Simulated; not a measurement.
# Timings for ZnSnSiH4O: PBE0, CCSD(T) and more

ZnSnSiH4O has 8 atoms, and is taken here as neutral and with spin multiplicity 1. A run at the CCSD(T)/def2-SVP level (109 basis functions) finished in 25 s, on 2 threads of an Arm Neoverse V2.

Neighbour distances include: Sn–Si 2.54 Å, Zn–Si 2.91 Å, Zn–O 1.85 Å, Si–O 1.62 Å. Single points, computed with an electronic-structure code. Settings: core potential. Hardware for each run: 2 threads of an Arm Neoverse V2.

| Method | Basis | Energy (hartree) | Correlation energy (hartree) | HOMO–LUMO gap (eV) | Dipole (D) | Wall time | Notes |
| --- | --- | --- | --- | --- | --- | --- | --- |
| PBE0 | def2-TZVPD (226 functions) | −2360.44010 | – | 4.34 | 2.01 | 15 s | also forces |
| MP2 | def2-TZVPP (243 functions) | −2358.86391 | −1.52999 | – | – | 11 s | 15 frozen orbitals |
| CCSD(T) | def2-SVP (109 functions) | −2357.68054 | −0.80369 | – | – | 25 s | 15 frozen orbitals |

No ratio to PBE0/def2-TZVPD is drawn for MP2/def2-TZVPP or CCSD(T)/def2-SVP, since the runs differ in settings.

The CCSD(T)/def2-SVP run was launched with `dft run input.yaml --threads 2 --pin off --max-ram 4350MiB --events-out events.jsonl --progress --plain --runs-dir runs`.

Each time is the wall time of a single run on a host shared with other jobs, which makes it rough. The times of the program are those of a development build of December 2026. Unless noted, its times include a search for a lower state from other starts. Results belong to these settings; their convergence is not shown here.
